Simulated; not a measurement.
# SiNH3Cl at 2 levels of theory: results, times and hardware

SiNH3Cl (SMILES [NH2+]=[SiH]Cl) has 6 atoms, and is taken here with a charge of +1 and with spin multiplicity 3, which need not be its ground state. A run at the PBE0/def2-TZVPD level (153 basis functions) took 3.3 s, on 2 threads of an Intel Xeon 6975P-C (Granite Rapids). Every run below took under ten seconds.

Neighbour distances: Si–Cl 1.95 Å, Si–N 1.63 Å, Si–H 1.46 Å, N–H 1.01 Å. Single point, run with an electronic-structure code. Settings: def2-TZVPD (153 functions); unrestricted. PBE0 took 3.3 s on 2 threads of an Intel Xeon 6975P-C (Granite Rapids). Result: energy −805.55374 hartree.

Another geometry was used too. Neighbour distances: Si–Cl 1.93 Å, Si–N 1.67 Å, Si–H 1.44 Å, N–H 1.02 Å. Single point, computed with an electronic-structure code. Settings: def2-SVP (65 functions); unrestricted; no search from other starts. r²SCAN-D4 took 0.82 s on 2 threads of an Intel Xeon 6975P-C (Granite Rapids). Result: energy −805.48290 hartree.

The PBE0/def2-TZVPD run was launched with `dft run input.yaml --threads 2 --pin off --max-ram 4350MiB --events-out events.jsonl --progress --plain --runs-dir runs`.

Each time is the wall time of a single run on a shared host, where other jobs can slow it. The program was a development build of December 2026, and later builds may differ in speed. Unless noted, its times include a search for a lower state from other starts. Results belong to these settings; their convergence is not shown here.
